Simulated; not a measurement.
CH6HfO3S: results and run times by method

CH6HfO3S has 12 atoms, and is taken here as neutral and with spin multiplicity 3, which need not be its ground state. A run at the CCSD(T)/def2-SVP level (136 basis functions) took 5.2 min, on 2 threads of an Arm Neoverse V1. Every run below took under ten minutes.

Neighbour distances include: Hf–S 2.85 Å, Hf–O 1.92 to 1.97 Å, C–S 1.79 Å, O–H 0.95 to 0.96 Å. Single points, run with an electronic-structure code. Settings: unrestricted; core potential. Hardware for each run: 2 threads of an Arm Neoverse V1.

Method   Basis                       Energy (hartree)  Correlation energy (hartree)  Wall time  Notes
MP2      def2-TZVPP (306 functions)  −712.62361        −1.37266                      48 s       9 frozen orbitals
CCSD(T)  def2-SVP (136 functions)    −711.87595        −1.11036                      5.2 min    9 frozen orbitals

No ratio is drawn from the two times, since the runs differ in settings.

Another geometry was used too. Neighbour distances include: Hf–S 2.46 Å, Hf–O 1.92 to 1.93 Å, C–S 1.83 Å, O–H 0.95 Å. Single point, run with an electronic-structure code. Settings: def2-SVPD (199 functions); unrestricted; core potential. PBE0 took 33 s on 2 threads of an Arm Neoverse V1. Result: energy −712.93301 hartree.

The CCSD(T)/def2-SVP run was launched with:
    dft run input.yaml --threads 2 --pin off --max-ram 6090MiB --events-out events.jsonl --progress --plain --runs-dir runs

Times are wall-clock times, each measured once on a shared host, where other jobs can slow it. The times of the program are those of a development build of December 2026. Unless noted, its times include a search for a lower state from other starts. Results belong to these settings; their convergence is not shown here.
